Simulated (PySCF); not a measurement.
# C4H10O2Si2: results and run times by method

C4H10O2Si2 (SMILES CC#C[SiH](OC)O[SiH3]) has 18 atoms, and is taken here as neutral and with spin multiplicity 1. An NMR calculation at the PBE0/pcSseg-1 level (200 basis functions) needed 44 s in PySCF, on 1 thread of an Arm Neoverse V1.

Neighbour distances include: Si–O 1.61 to 1.62 Å, Si–C 1.85 Å, C–O 1.39 Å, C–C 1.21 to 1.45 Å. NMR calculations, computed with PySCF 2.14.0 (with in-house routines). Settings: pcSseg-1 (200 functions); density fitting. Each one ran with 1 thread of an Arm Neoverse V1.

| Method | Mean C shielding (ppm) | Mean H shielding (ppm) | HOMO–LUMO gap (eV) | Wall time | Notes |
| --- | --- | --- | --- | --- | --- |
| HCTH407 | 124.4 | 27.85 | 5.82 | 41 s |  |
| PBE0 | 124.5 | 27.94 | 7.91 | 44 s | also field gradients and fields on a grid |

No ratio is drawn from the two times, since the runs differ in settings.

Times are wall-clock times, each measured once on a shared host, where other jobs can slow it. Results belong to these settings; their convergence is not shown here.
